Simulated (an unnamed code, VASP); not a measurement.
The cost of calculations on Rb2CoO2

The system is a crystal of composition Rb2CoO2. A run at the r²SCAN level (5 atoms, 9×9×9 k mesh) needed 9.7 min in VASP, with 1 MPI rank on an Intel Xeon (Emerald Rapids).

Cell: 5 atoms, space group I4/mmm, edges of 4.131, 4.131 and 7.142 Å, angles of 73.2°, 73.2° and 90°, 22.24 Å³ per atom. Single point with forces and stress, run with VASP 6.6.1. Settings: plane waves to 660 eV with PAW (Co, O, Rb_sv); a 9×9×9 k mesh; no spin polarisation. r²SCAN took 9.7 min with 1 MPI rank on an Intel Xeon (Emerald Rapids). Result: no gap, pressure 0.6 GPa, largest force 0.294 eV/Å.

The time of r²SCAN includes a first step with PBE, which took 2.4 min.

Another cell: 5 atoms, space group I4/mmm, edges of 4.229, 4.229 and 7.312 Å, angles of 73.2°, 73.2° and 90°, 23.87 Å³ per atom. Single point with forces and stress, computed with the unnamed code. Settings: plane waves to 420 eV with PAW; a 5×5×5 k mesh; no spin polarisation; PBE. Result: no gap, pressure −1.1 GPa, largest force 0.580 eV/Å.

The forces show that the atoms are well away from equilibrium.

Each step of the r²SCAN run was launched with:
    mpirun -np 1 vasp_std > vasp.out

Times are wall-clock times, each measured once on a host shared with other jobs, which makes it rough. The unnamed code was a development build of December 2026. The results hold for the settings shown, and need not be converged.
